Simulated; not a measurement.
# The cost of calculations on C2H3NS

C2H3NS (SMILES SC1=NC1) has 7 atoms, and is taken here as neutral and with spin multiplicity 3, which need not be its ground state. A run at the PBE-QIDH/def2-mTZVP level (88 basis functions) needed 6.5 s, on 2 threads of an AMD EPYC 7B13 (Zen 3). Every run below took under a minute.

Neighbour distances include: C–S 1.71 Å, C–N 1.25 to 1.52 Å, C–C 1.44 Å, S–H 1.34 Å. Single points, computed with an electronic-structure code. Settings: unrestricted. Hardware for each run: 2 threads of an AMD EPYC 7B13 (Zen 3).

| Method | Basis | Energy (hartree) | Dipole (D) | Wall time | Notes |
| --- | --- | --- | --- | --- | --- |
| B97 | cc-pVTZ-DK (166 functions) | −531.83143 | 3.03 | 10 s | density fitting; also forces |
| PBE-QIDH | def2-mTZVP (88 functions) | −530.29822 | – | 6.5 s | 8 frozen orbitals |

No ratio is drawn from the two times, since the runs differ in settings.

The PBE-QIDH/def2-mTZVP run was launched with `dft run in.yaml --threads 2 --pin off --events-out ev --progress --plain --max-ram 4352MiB`.

Each time is the wall time of a single run on a shared host, where other jobs can slow it. The times of the program are those of a development build of December 2026. Unless noted, its times include a search for a lower state from other starts. The results hold for the settings shown, and need not be converged.
